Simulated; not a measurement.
# The cost of calculations on C3H9B

C3H9B has 13 atoms, and is taken here as neutral and with spin multiplicity 3, which need not be its ground state. A run at the PBE0-D4/def2-TZVP level (178 basis functions) needed 6.5 s, on 4 threads of an Arm Neoverse V2.

Neighbour distances: C–C 1.53 to 1.56 Å, B–C 1.56 Å, C–H 1.11 Å, B–H 1.22 Å. Single points, computed with an electronic-structure code. Settings: def2-TZVP (178 functions); unrestricted; no search from other starts. Each one ran with 4 threads of an Arm Neoverse V2.

| Method | Energy (hartree) | Wall time | Notes |
| --- | --- | --- | --- |
| PBE-D4 | −144.21788 | 2.5 s | started from an earlier run |
| r²SCAN-D4 | −144.33562 | 5.5 s | started from an earlier run |
| PBE0-D4 | −144.23979 | 6.5 s |  |

No ratio to PBE-D4 is drawn for r²SCAN-D4 or PBE0-D4, because of different settings or a start from an earlier run.

The PBE0-D4 run was launched with `dft run in.yaml --threads 4 --pin off --events-out ev --progress --plain --max-ram 3916MiB`.

Times are wall-clock times, each measured once on a host shared with other jobs, which makes it rough. The program was a development build of December 2026, and later builds may differ in speed. Results belong to these settings; their convergence is not shown here.
